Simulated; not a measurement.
# The cost of calculations on NaMg

NaMg has 2 atoms, and is taken here with a charge of +1 and with spin multiplicity 3, which need not be its ground state. A run at the CCSD(T)/def2-QZVPP level (121 basis functions) took 3.8 s, on 4 threads of an Intel Xeon Platinum 8488C (Sapphire Rapids). Every run below took under a minute.

No bond of normal length joins Na and Mg, which come within 3.89 Å. Single points, computed with an electronic-structure code. Settings: def2-QZVPP (121 functions); unrestricted.

| Method | Energy (hartree) | Correlation energy (hartree) | Wall time | Hardware | Notes |
| --- | --- | --- | --- | --- | --- |
| BLYP | −362.12344 | – | 6.5 s | 1 thread, Intel Xeon Platinum 8488C (Sapphire Rapids) |  |
| PBE | −361.87593 | – | 4.0 s | 1 thread, Intel Xeon Platinum 8488C (Sapphire Rapids) |  |
| B97M-V | −362.02667 | – | 13 s | 1 thread, Intel Xeon Platinum 8488C (Sapphire Rapids) |  |
| r²SCAN | −362.06171 | – | 7.0 s | 1 thread, Intel Xeon Platinum 8488C (Sapphire Rapids) |  |
| HF | −361.26463 | – | 2.4 s | 1 thread, Intel Xeon Platinum 8488C (Sapphire Rapids) |  |
| B3LYP | −362.14629 | – | 2.6 s | 1 thread, Intel Xeon Platinum 8488C (Sapphire Rapids) |  |
| PBE0 | −361.91037 | – | 2.2 s | 1 thread, Intel Xeon Platinum 8488C (Sapphire Rapids) |  |
| ωB97M-V | −362.07502 | – | 8.0 s | 1 thread, Intel Xeon Platinum 8488C (Sapphire Rapids) |  |
| B2PLYP | −361.88203 | – | 3.7 s | 1 thread, Intel Xeon Platinum 8488C (Sapphire Rapids) | 10 frozen orbitals |
| CCSD(T) | −361.26836 | −0.00371 | 3.8 s | 4 threads, Intel Xeon Platinum 8488C (Sapphire Rapids) | 10 frozen orbitals |

No ratio to PBE is drawn for the higher levels, because of different hardware or searches for a lower state.

The CCSD(T) run was launched with `dft run in.yaml --threads 4 --pin off --events-out ev --progress --plain --max-ram 9574MiB`.

Each time is the wall time of a single run on a host shared with other jobs, which makes it rough. The program was a development build of December 2026, and later builds may differ in speed. Unless noted, its times include a search for a lower state from other starts. The results hold for the settings shown, and need not be converged.
